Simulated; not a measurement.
How long does r²SCAN take for LaHfO?

The system is a crystal of composition LaHfO. A run at the r²SCAN level (6 atoms, 8×6×6 k mesh) finished in 45 s, on 1 thread of an Intel Xeon 6975P-C (Granite Rapids). Every run below took under ten minutes.

Starting cell: 6 atoms, space group Pmmn, edges of 4.157, 5.199 and 6.252 Å, angles of 90°, 22.52 Å³ per atom. Relaxation of cell and atoms, run with an electronic-structure code. Further output: fields on a grid. Settings: plane waves to 420 eV with PAW; an 8×6×6 k mesh; no spin polarisation. PBE took 8.3 min on 1 thread of an Intel Xeon 6975P-C (Granite Rapids). Result: relaxed volume 22.01 Å³/atom, no gap.

Another cell: 6 atoms, space group Pmmn, edges of 3.713, 5.274 and 6.743 Å, angles of 90°, 22.01 Å³ per atom. Single point with forces and stress, computed with an electronic-structure code. Settings: plane waves to 500 eV with PAW; an 8×6×6 k mesh; no spin polarisation. r²SCAN took 45 s on 1 thread of an Intel Xeon 6975P-C (Granite Rapids). Result: no gap, pressure −0.7 GPa, largest force 0.141 eV/Å.

The r²SCAN run was launched with:
    dft run input.yaml --threads 1 --pin off --max-ram 2560MiB --backend cpu --events-out ev --progress --plain --runs-dir out

Each time is the wall time of a single run on a host shared with other jobs, which makes it rough. The program was a development build of December 2026, and later builds may differ in speed. The results hold for the settings shown, and need not be converged.
